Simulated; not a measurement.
# Timings for CHBBr: PBE, CCSD(T) and more

CHBBr has 4 atoms, and is taken here as neutral and with spin multiplicity 2. A run at the CCSD(T)/def2-TZVPP level (124 basis functions) finished in 54 s, on 2 threads of an Arm Neoverse V2. Every run below took under a minute.

Neighbour distances: C–Br 1.80 Å, B–C 1.35 Å, Br–H 1.46 Å. Single points, run with an electronic-structure code. Settings: def2-TZVPP (124 functions); unrestricted. Hardware for each run: 2 threads of an Arm Neoverse V2.

| Method | Energy (hartree) | Correlation energy (hartree) | Wall time | Notes |
| --- | --- | --- | --- | --- |
| PBE-D4 | −2636.98223 | – | 3.3 s |  |
| r²SCAN-D4 | −2637.39944 | – | 7.0 s |  |
| B3LYP-D4 | −2637.48575 | – | 3.8 s |  |
| PBE0-D4 | −2637.06985 | – | 3.8 s |  |
| ωB97M-V | −2637.27174 | – | 14 s |  |
| CCSD(T) | −2635.84257 | −0.55250 | 54 s | 11 frozen orbitals |

No ratio to PBE-D4 is drawn for the higher levels, because of different settings or searches for a lower state. ⟨S²⟩ of the unrestricted determinant reaches 1.10, against 0.75 for a pure spin state.

The CCSD(T) run was launched with `dft run in.yaml --threads 2 --pin off --events-out ev --progress --plain --max-ram 4352MiB`.

Times are wall-clock times, each measured once on a shared host, where other jobs can slow it. The times of the program are those of a development build of December 2026. Unless noted, its times include a search for a lower state from other starts. Results belong to these settings; their convergence is not shown here.
